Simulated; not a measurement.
# Timings for C7H9F: r²SCAN, CCSD(T) and more

C7H9F (SMILES FCC1=CCCC=C1) has 17 atoms, and is taken here as neutral and with spin multiplicity 1. A run at the CCSD(T)/def2-SVP level (157 basis functions) finished in 53 s, on 4 threads of an Arm Neoverse V1. Every run below took under a minute.

Neighbour distances: C–F 1.38 Å, C–C 1.35 to 1.54 Å, C–H 1.09 to 1.11 Å. Single points, run with an electronic-structure code. Hardware for each run: 4 threads of an Arm Neoverse V1.
- MP2 (def2-TZVPP, 374 functions; 8 frozen orbitals): 13 s; energy −371.24623 hartree, correlation energy −1.38687 hartree
- CCSD(T) (def2-SVP, 157 functions; 8 frozen orbitals): 53 s; energy −370.67302 hartree, correlation energy −1.23120 hartree

No ratio is drawn from the two times, since the runs differ in settings.

Another geometry was used too. Neighbour distances: C–F 1.38 Å, C–C 1.33 to 1.53 Å, C–H 1.08 to 1.10 Å. Single point, run with an electronic-structure code. Settings: def2-SVP (157 functions); no search from other starts. r²SCAN-D4 took 2.3 s on 4 threads of an Arm Neoverse V1. Result: energy −371.48170 hartree.

The CCSD(T)/def2-SVP run was launched with `dft run input.yaml --threads 4 --pin off --max-ram 7830MiB --events-out events.jsonl --progress --plain --runs-dir runs`.

Each time is the wall time of a single run on a shared host, where other jobs can slow it. The program was a development build of December 2026, and later builds may differ in speed. Unless noted, its times include a search for a lower state from other starts. The results hold for the settings shown, and need not be converged.
